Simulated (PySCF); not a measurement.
What ωB97X-D and PBE0 cost for C8H6Se

C8H6Se (SMILES C#CC1=C[Se]CC1C#C) has 15 atoms, and is taken here as neutral and with spin multiplicity 1. A run at the PBE0/def2-SVP level (174 basis functions) took 12 s in PySCF, on 1 thread of an Arm Neoverse V2. Every run below took under a minute.

Neighbour distances: C–Se 1.88 to 1.98 Å, C–C 1.20 to 1.53 Å, C–H 1.05 to 1.10 Å. NMR calculation, run with PySCF 2.14.0 (with in-house routines). Settings: pcSseg-1 (207 functions); density fitting; continuum solvent, benzene. ωB97X-D took 42 s on 1 thread of an Arm Neoverse V2. Result: mean C shielding 99.0 ppm, mean H shielding 27.97 ppm, HOMO–LUMO gap 8.46 eV.

The geometry is the same as above. Single point, run with PySCF 2.14.0 (with in-house routines). Settings: def2-SVP (174 functions); density fitting; continuum solvent, benzene. PBE0 took 12 s on 1 thread of an Arm Neoverse V2. Result: energy −2708.67731 hartree, HOMO–LUMO gap 5.05 eV, dipole 0.73 D.

Each time is the wall time of a single run on a host shared with other jobs, which makes it rough. Results belong to these settings; their convergence is not shown here.
